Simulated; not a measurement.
# Timings for Ga4SbAs3: PBE, HSE06 and more

The system is a crystal of composition Ga4SbAs3. A run at the HSE06 level (8 atoms, 4×4×4 k mesh) needed 3.5 min, on 4 threads of an Intel Xeon 6975P-C (Granite Rapids). Every run below took under five minutes.

Cell: 8 atoms, space group R3m, edges of 13.573 Å, angles of 17.4°, 24.26 Å³ per atom. Single points with forces, stress and bands on a path, computed with an electronic-structure code. Settings: no spin polarisation. Hardware for each run: 4 threads of an Intel Xeon 6975P-C (Granite Rapids).
- PBE (plane waves to 420 eV with PAW; 8×8×8 mesh): 15 s; no gap, pressure 2.5 GPa, largest force 0.080 eV/Å
- r²SCAN (plane waves to 500 eV with PAW; 8×8×8 mesh): 22 s; no gap, pressure 0.0 GPa, largest force 0.009 eV/Å
- HSE06 (plane waves to 420 eV with PAW; 4×4×4 mesh): 3.5 min; gap 0.39 eV, pressure 0.6 GPa, largest force 0.046 eV/Å

No ratio to PBE is drawn for r²SCAN or HSE06, since the runs differ in settings.

Starting cell: 8 atoms, space group R3m, edges of 13.757 Å, angles of 17.4°, 25.28 Å³ per atom. Relaxation of cell and atoms, run with an electronic-structure code. Settings: plane waves to 500 eV with PAW; a 6×6×6 k mesh; no spin polarisation. r²SCAN took 55 s on 4 threads of an Intel Xeon 6975P-C (Granite Rapids). Result: relaxed volume 24.26 Å³/atom, no gap.

The HSE06 run was launched with `dft run input.yaml --threads 4 --pin off --max-ram 6451MiB --backend cpu --events-out ev --progress --plain --runs-dir out`.

Each time is the wall time of a single run on a shared host, where other jobs can slow it. The program was a development build of December 2026, and later builds may differ in speed. Gaps are read on the k mesh, which can miss the band edges. Results belong to these settings; their convergence is not shown here.
